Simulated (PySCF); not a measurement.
# C4H5F3S: results and run times by method

C4H5F3S (SMILES FC(F)(F)SC1CC1) has 13 atoms, and is taken here as neutral and with spin multiplicity 1. A TDDFT calculation at the HSE06/6-311+G(2d,p) level (254 basis functions) finished in 47 s in PySCF, on 1 thread of an Arm Neoverse V2.

Neighbour distances: C–S 1.80 to 1.82 Å, C–F 1.33 to 1.34 Å, C–C 1.49 to 1.50 Å, C–H 1.08 Å. TDDFT calculations with polarisability, computed with PySCF 2.14.0 (with in-house routines). Settings: density fitting. Hardware for each run: 1 thread of an Arm Neoverse V2.

| Method | Basis | Lowest singlet excitation (eV) | HOMO–LUMO gap (eV) | Wall time | Notes |
| --- | --- | --- | --- | --- | --- |
| HSE06 | 6-311+G(2d,p) (254 functions) | 5.50 | 6.52 | 47 s | 3 singlets and 5 triplets; continuum solvent, dimethylsulfoxide |
| PBE0 | def2-SVPD (216 functions) | 5.61 | 7.38 | 32 s | 6 singlets and 2 triplets |

No cost ratio is given, since the runs differ in settings.

Each time is the wall time of a single run on a host shared with other jobs, which makes it rough. The results hold for the settings shown, and need not be converged.
